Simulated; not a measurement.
# BN: results and run times by method

The system is a periodic cell of composition BN. A run at the HSE06 level (216 atoms, 1×1×1 shifted k mesh) needed 2.0 min, on one NVIDIA GB300 GPU and 8 threads of an Arm Neoverse V2. Every run below took under five minutes.

Cell: 216 atoms, space group F-43m, edges of 10.817 Å, angles of 90°, 5.86 Å³ per atom. Single points with forces, populations and analysis of states, computed with an electronic-structure code. Settings: a 1×1×1 shifted k mesh; no spin polarisation; symmetry off.

| Method | Basis | Gap (eV) | Largest force (eV/Å) | Wall time | Hardware |
| --- | --- | --- | --- | --- | --- |
| PBE | PAW, 420 eV | 5.23 | 0.007 | 44 s | 1 × NVIDIA H100 + 2 threads, AMD EPYC 7R13 (Zen 3) |
| r²SCAN | PAW, 500 eV | 5.78 | 0.007 | 27 s | 1 × NVIDIA GB300 + 8 threads, Arm Neoverse V2 |
| HSE06 | PAW, 420 eV | 6.59 | 0.006 | 2.0 min | 1 × NVIDIA GB300 + 8 threads, Arm Neoverse V2 |

No ratio to PBE is drawn for r²SCAN or HSE06, since the runs differ in hardware or settings. From PBE to HSE06 the gap goes from 5.23 to 6.59 eV.

Times are wall-clock times, each measured once on a shared host, where other jobs can slow it. Other jobs may have used the GPU too. The times of the program are those of a development build of December 2026. Gaps are read on the k mesh, which can miss the band edges. Results belong to these settings; their convergence is not shown here.
